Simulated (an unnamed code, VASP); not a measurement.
What PBE and r²SCAN cost for Cs2MnCl6

The system is a crystal of composition Cs2MnCl6. A run at the r²SCAN level (9 atoms, 6×6×6 k mesh) took 11 min in VASP, with 1 MPI rank on an Intel Xeon.

Starting cell: 9 atoms, space group Fm-3m, edges of 7.264 Å, angles of 60°, 30.12 Å³ per atom. Relaxation of cell and atoms, run with the unnamed code. Further output: populations. Settings: plane waves to 420 eV with PAW; a 6×6×6 k mesh; spin-polarised; PBE. Result: relaxed volume 32.13 Å³/atom, gap 1.47 eV, net moment 3.00 μB.

Another cell: 9 atoms, space group Fm-3m, edges of 7.007 Å, angles of 60°, 27.03 Å³ per atom. Single point with forces and stress, run with VASP 6.6.1. Settings: plane waves to 550 eV with PAW (Cl, Cs_sv, Mn_pv); a 6×6×6 k mesh; no spin polarisation. r²SCAN took 11 min with 1 MPI rank on an Intel Xeon. Result: no gap, pressure 0.3 GPa, largest force 0.465 eV/Å.

The time of r²SCAN includes a first step with PBE, which took 2.9 min.

Each step of the r²SCAN run was launched with:
    mpirun -np 1 vasp_std > vasp.out

Each time is the wall time of a single run on a shared host, where other jobs can slow it. The unnamed code was a development build of December 2026. Gaps are read on the k mesh, which can miss the band edges. Results belong to these settings; their convergence is not shown here.
